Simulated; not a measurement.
What PBE and MP2 cost for C14H14O

C14H14O (SMILES c1ccc(CCOc2ccccc2)cc1) has 29 atoms, and is taken here as neutral and with spin multiplicity 1. A run at the MP2/def2-SVP level (280 basis functions) needed 30 s, on 4 threads of an Intel Xeon at 2.5 GHz, building on an earlier run.

Neighbour distances: C–O 1.36 to 1.42 Å, C–C 1.39 to 1.52 Å, C–H 1.09 to 1.11 Å. Single points, run with an electronic-structure code. Settings: no search from other starts. Hardware for each run: 4 threads of an Intel Xeon at 2.5 GHz.

Method     Basis                      Energy (hartree)  Correlation energy (hartree)  HOMO–LUMO gap (eV)  Dipole (D)  Wall time  Notes
PBE-D4     def2-TZVP (549 functions)  −616.60034        –                             4.03                –           32 s       started from an earlier run
r²SCAN-D4  def2-TZVP (549 functions)  −617.01423        –                             4.40                1.26        59 s       started from an earlier run; also forces
HF         6-31G (163 functions)      −612.93510        –                             12.16               –           8.0 s
B3LYP-D4   6-31G (163 functions)      −617.03940        –                             5.83                –           10 s
PBE0-D4    def2-TZVP (549 functions)  −616.65262        –                             5.99                1.23        1.7 min    started from an earlier run; also forces
MP2        def2-SVP (280 functions)   −614.73346        −2.01750                      –                   –           30 s       15 frozen orbitals; started from an earlier run

With matching settings and hardware, B3LYP-D4/6-31G took about 1.2 times as long as HF/6-31G. No ratio to HF/6-31G is drawn for PBE0-D4/def2-TZVP or MP2/def2-SVP, since the runs differ in settings.

The MP2/def2-SVP run was launched with:
    dft run in.yaml --threads 4 --pin off --events-out ev --progress --plain --max-ram 6963MiB

Each time is the wall time of a single run on a host shared with other jobs, which makes it rough. The program was a development build of December 2026, and later builds may differ in speed. Results belong to these settings; their convergence is not shown here.
